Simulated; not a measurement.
# The cost of calculations on K2GeAsH3

K2GeAsH3 has 7 atoms, and is taken here as neutral and with spin multiplicity 1. A run at the r²SCAN-D4/def2-SVP level (127 basis functions) took 6.6 s, on 2 threads of an Intel Xeon at 2.5 GHz (Skylake/Cascade Lake). Every run below took under ten seconds.

Neighbour distances include: Ge–As 2.28 Å, K–As 3.18 Å, K–Ge 3.29 to 3.46 Å, K–K 3.69 Å. Single points, run with an electronic-structure code. Hardware for each run: 2 threads of an Intel Xeon at 2.5 GHz (Skylake/Cascade Lake).

| Method | Basis | Energy (hartree) | Wall time | Notes |
| --- | --- | --- | --- | --- |
| r²SCAN-D4 | def2-SVP (127 functions) | −5513.71459 | 6.6 s | no search from other starts |
| HF | STO-3G (65 functions) | −5448.84039 | 1.3 s |  |

No cost ratio is given, since the runs differ in settings.

The r²SCAN-D4/def2-SVP run was launched with `dft run input.yaml --threads 2 --pin off --max-ram 4350MiB --events-out events.jsonl --progress --plain --runs-dir runs`.

Times are wall-clock times, each measured once on a host shared with other jobs, which makes it rough. The program was a development build of December 2026, and later builds may differ in speed. Unless noted, its times include a search for a lower state from other starts. Results belong to these settings; their convergence is not shown here.
